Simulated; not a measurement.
# Timings for AlNH3Cl: HF and B3LYP

AlNH3Cl has 6 atoms, and is taken here as neutral and with spin multiplicity 1. A geometry optimisation at the B3LYP-D4/def2-SVP level (65 basis functions) needed 25 s, on 1 thread of an Arm Neoverse V2. Every run below took under a minute.

Neighbour distances at the start: Al–N 1.80 Å, Cl–H 1.34 Å, N–H 1.02 Å. No bond of normal length joins AlNH2 and HCl, which come within 2.76 Å. Geometry optimisation, computed with an electronic-structure code. Settings: def2-SVP (65 functions). B3LYP-D4 took 25 s on 1 thread of an Arm Neoverse V2. Result: energy −758.97350 hartree, dipole 0.96 D.

Neighbour distances at the start: Al–N 1.79 Å, Cl–H 1.32 Å, N–H 1.01 Å. No bond of normal length joins AlNH2 and HCl, which come within 2.77 Å. Geometry optimisation, run with an electronic-structure code. Settings: def2-SVP (65 functions). HF took 12 s on 1 thread of an Arm Neoverse V1. Result: energy −757.36198 hartree, dipole 0.58 D.

The B3LYP-D4 run was launched with `dft run input.yaml --threads 1 --pin off --max-ram 2048MiB --backend cpu --events-out ev --progress --plain --runs-dir out`.

Times are wall-clock times, each measured once on a shared host, where other jobs can slow it. The times of the program are those of a development build of December 2026. Unless noted, its times include a search for a lower state from other starts. The results hold for the settings shown, and need not be converged.
